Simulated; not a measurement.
# What PBE and r²SCAN cost for Ti2ZnN

The system is a crystal of composition Ti2ZnN. A relaxation of cell and atoms at the r²SCAN level (8 atoms, 12×12×10 k mesh) took 5.6 min, on 4 threads of an Arm Neoverse N1.

Starting cell: 8 atoms, space group Cmcm, edges of 8.252, 8.252 and 4.151 Å, angles of 90°, 90° and 159°, 12.63 Å³ per atom. Relaxations of cell and atoms, run with an electronic-structure code. Settings: a 12×12×10 k mesh; no spin polarisation.

| Method | Basis | Relaxed volume (Å³/atom) | Gap (eV) | Wall time | Hardware |
| --- | --- | --- | --- | --- | --- |
| PBE | PAW, 420 eV | 12.80 | none | 11 min | 1 thread, Intel Xeon Platinum 8175M (Skylake) |
| r²SCAN | PAW, 500 eV | 12.58 | none | 5.6 min | 4 threads, Arm Neoverse N1 |

No cost ratio is given, since the runs differ in hardware and settings.

The r²SCAN run was launched with `dft run input.yaml --threads 4 --pin off --max-ram 8192MiB --backend cpu --events-out ev --progress --plain --runs-dir out`.

Times are wall-clock times, each measured once on a host shared with other jobs, which makes it rough. The times of the program are those of a development build of December 2026. The results hold for the settings shown, and need not be converged.
